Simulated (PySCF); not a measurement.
# The cost of calculations on C7H8O2

C7H8O2 (SMILES CCC1=CC(=O)CC1=O) has 17 atoms, and is taken here as neutral and with spin multiplicity 1. An NMR calculation at the WP04/def2-SVPD level (250 basis functions) took 47 s in PySCF, on 1 thread of an Intel Xeon Platinum 8488C (Sapphire Rapids). Every run below took under a minute.

Neighbour distances: C–O 1.20 Å, C–C 1.34 to 1.52 Å, C–H 1.08 to 1.09 Å. NMR calculations, run with PySCF 2.14.0 (with in-house routines). Settings: density fitting.
- B97-2 (MINI, 53 functions): 8.2 s on 1 thread of an Arm Neoverse N1; mean C shielding 140.6 ppm, mean H shielding 27.37 ppm, HOMO–LUMO gap 4.16 eV
- PBE0 (6-31G, 97 functions; continuum solvent, methanol): 18 s on 1 thread of an Arm Neoverse N1; mean C shielding 88.3 ppm, mean H shielding 30.02 ppm, HOMO–LUMO gap 4.88 eV
- WP04 (def2-SVPD, 250 functions; continuum solvent, water; also field gradients and a triplet excitation): 47 s on 1 thread of an Intel Xeon Platinum 8488C (Sapphire Rapids); mean C shielding 72.9 ppm, mean H shielding 29.35 ppm, HOMO–LUMO gap 3.92 eV

No ratio to B97-2/MINI is drawn for PBE0/6-31G or WP04/def2-SVPD, since the runs differ in hardware or settings.

Times are wall-clock times, each measured once on a shared host, where other jobs can slow it. Results belong to these settings; their convergence is not shown here.
